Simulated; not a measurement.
GaSbP2: results and run times by method

The system is a crystal of composition GaSbP2. A relaxation of cell and atoms at the r²SCAN level (4 atoms, 6×6×6 k mesh) needed 5.5 min, on 1 thread of an Arm Neoverse V1. Every run below took under ten minutes.

Starting cell: 4 atoms, space group R3m, edges of 6.955 Å, angles of 33.4°, 22.69 Å³ per atom. Relaxation of cell and atoms, computed with an electronic-structure code. Settings: plane waves to 500 eV with PAW; a 6×6×6 k mesh; no spin polarisation. r²SCAN took 5.5 min on 1 thread of an Arm Neoverse V1. Result: relaxed volume 26.82 Å³/atom, no gap.

Starting cell: 4 atoms, space group R3m, edges of 8.200 Å, angles of 26.9°, 24.96 Å³ per atom. Relaxation of cell and atoms, computed with an electronic-structure code. Settings: plane waves to 420 eV with PAW; a 12×12×12 k mesh; no spin polarisation. PBEsol took 5.2 min on 1 thread of an Arm Neoverse V1. Result: relaxed volume 25.17 Å³/atom, no gap.

The r²SCAN run was launched with:
    dft run input.yaml --threads 1 --pin off --max-ram 2560MiB --backend cpu --events-out ev --progress --plain --runs-dir out

Each time is the wall time of a single run on a shared host, where other jobs can slow it. The times of the program are those of a development build of December 2026. Results belong to these settings; their convergence is not shown here.
